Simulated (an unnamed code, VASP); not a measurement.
# The cost of calculations on C2H4O

The system is a periodic cell of composition C2H4O. A relaxation of cell and atoms at the r²SCAN level (28 atoms, 6×4×4 k mesh) took 3.7 min in the unnamed code, on 4 threads of an Arm Neoverse V1.

Starting cell: 28 atoms, space group P2_1/c, edges of 4.667, 8.367 and 7.381 Å, angles of 90°, 118.3° and 90°, 9.06 Å³ per atom. Relaxation of cell and atoms, computed with the unnamed code. Settings: plane waves to 500 eV with PAW; a 6×4×4 k mesh; no spin polarisation. r²SCAN took 3.7 min on 4 threads of an Arm Neoverse V1. Result: relaxed volume 8.86 Å³/atom, gap 6.08 eV.

The cell is the same as at the start above. Single point with forces and stress, run with VASP 6.6.1. Settings: plane waves to 520 eV with PAW (C, H, O); a 6×4×4 k mesh; no spin polarisation; PBE-D3(BJ). Result: gap 5.45 eV, pressure 0.4 GPa, largest force 0.349 eV/Å.

The r²SCAN run was launched with `dft run input.yaml --threads 4 --pin off --max-ram 9216MiB --backend cpu --events-out ev --progress --plain --runs-dir out`.

Times are wall-clock times, each measured once on a host shared with other jobs, which makes it rough. The times of the unnamed code are those of a development build of December 2026. Gaps are read on the k mesh, which can miss the band edges. The results hold for the settings shown, and need not be converged.
